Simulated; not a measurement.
CsCdCl3: results and run times by method

The system is a crystal of composition CsCdCl3. A run at the r²SCAN level (10 atoms, 4×4×6 k mesh) finished in 7.4 min, on 1 thread of an AMD EPYC 7R43 (Zen 3).

Cell: 10 atoms, space group Pm-3m, edges of 7.530, 7.530 and 5.326 Å, angles of 90°, 30.20 Å³ per atom. Single points, computed with an electronic-structure code. Settings: a 4×4×6 k mesh; no spin polarisation. Hardware for each run: 1 thread of an AMD EPYC 7R43 (Zen 3).

Method  Basis        Gap (eV)  Pressure (GPa)  Wall time  Notes
PBE     PAW, 420 eV  1.72      –               53 s       started from an earlier run; also analysis of states
r²SCAN  PAW, 500 eV  2.41      −1.2            7.4 min    also forces, stress, bands on a path, DOS, Bader charges, populations and fields on a grid

No ratio is drawn from the two times, since the runs differ in settings.

The r²SCAN run was launched with:
    dft run input.yaml --threads 1 --pin off --max-ram 2560MiB --backend cpu --events-out ev --progress --plain --runs-dir out

Each time is the wall time of a single run on a shared host, where other jobs can slow it. The times of the program are those of a development build of December 2026. Gaps are read on the k mesh, which can miss the band edges. Results belong to these settings; their convergence is not shown here.
